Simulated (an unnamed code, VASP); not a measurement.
# How long does r²SCAN take for ScPTe4?

The system is a crystal of composition ScPTe4. A relaxation of cell and atoms at the r²SCAN+rVV10 level (6 atoms, 6×6×6 k mesh) took 22 min in VASP, with 1 MPI rank on an Intel Xeon.

Starting cell: 6 atoms, space group F-43m, edges of 6.112 Å, angles of 60°, 26.91 Å³ per atom. Relaxation of cell and atoms, computed with VASP 6.6.1. Settings: plane waves to 550 eV with PAW (P, Sc_sv, Te); a 6×6×6 k mesh; no spin polarisation. r²SCAN+rVV10 took 22 min with 1 MPI rank on an Intel Xeon. Result: relaxed volume 27.44 Å³/atom, no gap.

The time of r²SCAN+rVV10 includes a first relaxation with PBE, which took 3.6 min.

Starting cell: 6 atoms, space group F-43m, edges of 6.614 Å, angles of 60°, 34.10 Å³ per atom. Relaxation of cell and atoms, computed with the unnamed code. Settings: plane waves to 420 eV with PAW; a 4×4×4 k mesh; no spin polarisation; PBEsol. Result: relaxed volume 26.91 Å³/atom, no gap.

Each step of the r²SCAN+rVV10 run was launched with `mpirun -np 1 vasp_std > vasp.out`.

Each time is the wall time of a single run on a host shared with other jobs, which makes it rough. The unnamed code was a development build of December 2026. Results belong to these settings; their convergence is not shown here.
